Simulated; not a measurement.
# The cost of calculations on CH8GeO2Si

CH8GeO2Si (SMILES CO[SiH2][O][GeH3]) has 13 atoms, and is taken here as neutral and with spin multiplicity 1. A run at the CCSD(T)/def2-TZVPP level (295 basis functions) took 8.5 s, on one NVIDIA H100 GPU and 2 threads of an AMD EPYC 7R13 (Zen 3). Every run below took under ten seconds.

Neighbour distances include: Ge–O 1.78 Å, Si–O 1.62 to 1.64 Å, C–O 1.41 Å, Ge–H 1.53 to 1.54 Å. Single points, run with an electronic-structure code. Hardware for each run: one NVIDIA H100 GPU and 2 threads of an AMD EPYC 7R13 (Zen 3).

| Method | Basis | Energy (hartree) | Correlation energy (hartree) | HOMO–LUMO gap (eV) | Dipole (D) | Wall time | Notes |
| --- | --- | --- | --- | --- | --- | --- | --- |
| PBE-D4 | def2-TZVPP (295 functions) | −2559.35570 | – | 5.76 | 1.26 | 2.3 s | also forces |
| r²SCAN-D4 | def2-TZVPP (295 functions) | −2559.91245 | – | 6.47 | 1.30 | 2.7 s | also forces |
| PBE0-D4 | def2-TZVPP (295 functions) | −2559.45177 | – | 8.14 | – | 2.1 s |  |
| ωB97M-V | def2-TZVPP (295 functions) | −2559.82964 | – | 12.23 | 1.34 | 3.9 s | also forces |
| ωB97X-V | def2-TZVPP (295 functions) | −2559.75044 | – | 12.63 | – | 4.4 s |  |
| B2PLYP | def2-TZVPP (295 functions) | −2559.42180 | – | – | – | 4.0 s | 17 frozen orbitals |
| MP2 | def2-QZVPP (570 functions) | −2558.16760 | −1.35149 | – | – | 6.0 s | 17 frozen orbitals |
| CCSD(T) | def2-TZVPP (295 functions) | −2557.86172 | −1.10751 | – | – | 8.5 s | 17 frozen orbitals |

No ratio to PBE-D4/def2-TZVPP is drawn for the higher levels, because of different settings or a GPU on a shared host.

The CCSD(T)/def2-TZVPP run was launched with `dft run in.yaml --threads 2 --pin off --events-out ev --progress --plain --max-ram 22528MiB --backend cuda --devices 0, --max-vram 18GiB`.

Times are wall-clock times, each measured once on a shared host, where other jobs can slow it. Other jobs may have used the GPU too. The program was a development build of December 2026, and later builds may differ in speed. Unless noted, its times include a search for a lower state from other starts. The results hold for the settings shown, and need not be converged.
